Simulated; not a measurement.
# C3H7NSe at 8 levels of theory: results, times and hardware

C3H7NSe (SMILES C=CC(N)[SeH]) has 12 atoms, and is taken here as neutral and with spin multiplicity 1. A run at the CCSD(T)/def2-TZVPP level (270 basis functions) finished in 1.8 min, on 4 threads of an AMD EPYC 9B45 (Zen 5).

Neighbour distances include: C–Se 1.98 Å, C–N 1.44 Å, C–C 1.33 to 1.49 Å, Se–H 1.47 Å. Single points, computed with an electronic-structure code. Each run used 4 threads of an AMD EPYC 9B45 (Zen 5).

| Method | Basis | Energy (hartree) | Correlation energy (hartree) | HOMO–LUMO gap (eV) | Dipole (D) | Wall time | Notes |
| --- | --- | --- | --- | --- | --- | --- | --- |
| PBE-D4 | def2-TZVPP (270 functions) | −2574.29220 | – | 4.00 | 1.69 | 1.2 s | also forces |
| r²SCAN-D4 | def2-TZVPP (270 functions) | −2574.75730 | – | 4.45 | 1.78 | 2.0 s | also forces |
| PBE0-D4 | def2-TZVPP (270 functions) | −2574.38617 | – | 6.10 | – | 1.4 s |  |
| ωB97M-V | def2-TZVPP (270 functions) | −2574.65294 | – | 10.30 | 1.74 | 5.0 s | also forces |
| ωB97X-V | def2-TZVPP (270 functions) | −2574.59814 | – | 10.58 | – | 3.4 s |  |
| B2PLYP | def2-TZVPP (270 functions) | −2574.33822 | – | – | – | 2.9 s | 13 frozen orbitals |
| MP2 | def2-QZVPP (527 functions) | −2573.39777 | −1.33857 | – | – | 18 s | 13 frozen orbitals |
| CCSD(T) | def2-TZVPP (270 functions) | −2573.07276 | −1.06896 | – | – | 1.8 min | 13 frozen orbitals |

At the same numerical settings on the same kind of machine, r²SCAN-D4/def2-TZVPP took about 1.6 times as long as PBE-D4/def2-TZVPP, and ωB97M-V/def2-TZVPP about 4.0 times. No ratio to PBE-D4/def2-TZVPP is drawn for the other higher levels, since the runs differ in settings.

The CCSD(T)/def2-TZVPP run was launched with `dft run in.yaml --threads 4 --pin off --events-out ev --progress --plain --max-ram 10444MiB`.

Each time is the wall time of a single run on a shared host, where other jobs can slow it. The program was a development build of December 2026, and later builds may differ in speed. Unless noted, its times include a search for a lower state from other starts. The results hold for the settings shown, and need not be converged.
